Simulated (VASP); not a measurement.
U3O8: results and run times by method

The system is a crystal of composition U3O8. A run at the r²SCAN level (11 atoms, 3×3×3 k mesh) took 17 min in VASP, with 4 MPI ranks on an Intel Xeon Platinum 8488C (Sapphire Rapids).

Cell: 11 atoms, space group P-31m, edges of 6.815, 6.815 and 4.136 Å, angles of 90°, 90° and 120°, 15.12 Å³ per atom. Single points with forces, stress and populations, run with VASP 6.6.1. Settings: spin-polarised.

Method  Basis               k mesh  Gap (eV)  Pressure (GPa)  Largest force (eV/Å)  Net moment (μB)  Wall time  Hardware                                                  Notes
PBE     PAW (O, U), 600 eV  5×5×7   none      −9.3            0.947                 0.74             7.3 min    4 MPI ranks, Intel Xeon Platinum 8559C (Emerald Rapids)
r²SCAN  PAW (O, U), 800 eV  3×3×3   none      −12.2           0.398                 2.00             17 min     4 MPI ranks, Intel Xeon Platinum 8488C (Sapphire Rapids)  symmetry off

No ratio is drawn from the two times, since the runs differ in hardware and settings. The time of r²SCAN includes a first step with PBE, which took 4.9 min.

Each step of the r²SCAN run was launched with:
    mpirun -np 4 vasp_std > vasp.out

Times are wall-clock times, each measured once on a host shared with other jobs, which makes it rough. The 3×3×3 mesh is coarse, and a denser one would cost more. Some runs may not have reached the lowest state. The results hold for the settings shown, and need not be converged.
